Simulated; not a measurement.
# How long does CCSD(T) take for Rb2F3?

Rb2F3 has 5 atoms, and is taken here as neutral and with spin multiplicity 2. A run at the CCSD(T)/def2-SVP level (90 basis functions) needed 25 s, on 4 threads of an Arm Neoverse V2, building on an earlier run. Every run below took under a minute.

Neighbour distances: Rb–Rb 3.84 Å, Rb–F 2.47 to 2.51 Å. Single points, run with an electronic-structure code. Settings: unrestricted; no search from other starts; core potential; started from an earlier run. Hardware for each run: 4 threads of an Arm Neoverse V2.

| Method | Basis | Energy (hartree) | Correlation energy (hartree) | Dipole (D) | Wall time | Notes |
| --- | --- | --- | --- | --- | --- | --- |
| PBE-D4 | def2-TZVP (159 functions) | −347.65833 | – | 8.73 | 3.1 s | also forces |
| r²SCAN-D4 | def2-TZVP (159 functions) | −347.84064 | – | – | 8.5 s |  |
| BHLYP-D4 | def2-TZVP (159 functions) | −347.70939 | – | – | 9.0 s |  |
| PBE0-D4 | def2-TZVP (159 functions) | −347.62261 | – | – | 13 s |  |
| r²SCAN0-D4 | def2-TZVP (159 functions) | −347.74516 | – | – | 18 s |  |
| CCSD(T) | def2-SVP (90 functions) | −346.40784 | −0.68068 | – | 25 s | 3 frozen orbitals |

No ratio to PBE-D4/def2-TZVP is drawn for the higher levels, since the runs differ in settings.

The CCSD(T)/def2-SVP run was launched with `dft run in.yaml --threads 4 --pin off --events-out ev --progress --plain --max-ram 3916MiB`.

Each time is the wall time of a single run on a shared host, where other jobs can slow it. The times of the program are those of a development build of December 2026. Results belong to these settings; their convergence is not shown here.
